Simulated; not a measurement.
# Timings for Cd2Te2: PBE, MP2 and more

Cd2Te2 has 4 atoms, and is taken here with a charge of −1 and with spin multiplicity 2. A run at the MP2/def2-TZVPD level (198 basis functions) finished in 12 s, on 4 threads of an Arm Neoverse V2, building on an earlier run. Every run below took under five minutes.

Neighbour distances: Te–Te 2.67 Å, Cd–Te 3.52 Å. Single points, run with an electronic-structure code. Settings: def2-TZVPD (198 functions); unrestricted; no search from other starts; core potential; started from an earlier run. Each one ran with 4 threads of an Arm Neoverse V2.
- BLYP-D4: 6.0 s; energy −871.59701 hartree
- PBE-D4 (also forces): 6.5 s; energy −871.75719 hartree
- r²SCAN-D4: 14 s; energy −872.06712 hartree
- PBE0-D4: 16 s; energy −871.75938 hartree
- ωB97M-V: 84 s; energy −871.55088 hartree
- MP2 (8 frozen orbitals): 12 s; energy −869.80423 hartree, correlation energy −1.93371 hartree

No ratio to PBE-D4 is drawn for the higher levels, since the runs differ in settings.

The MP2 run was launched with `dft run in.yaml --threads 4 --pin off --events-out ev --progress --plain --max-ram 4787MiB`.

Times are wall-clock times, each measured once on a host shared with other jobs, which makes it rough. The program was a development build of December 2026, and later builds may differ in speed. The results hold for the settings shown, and need not be converged.
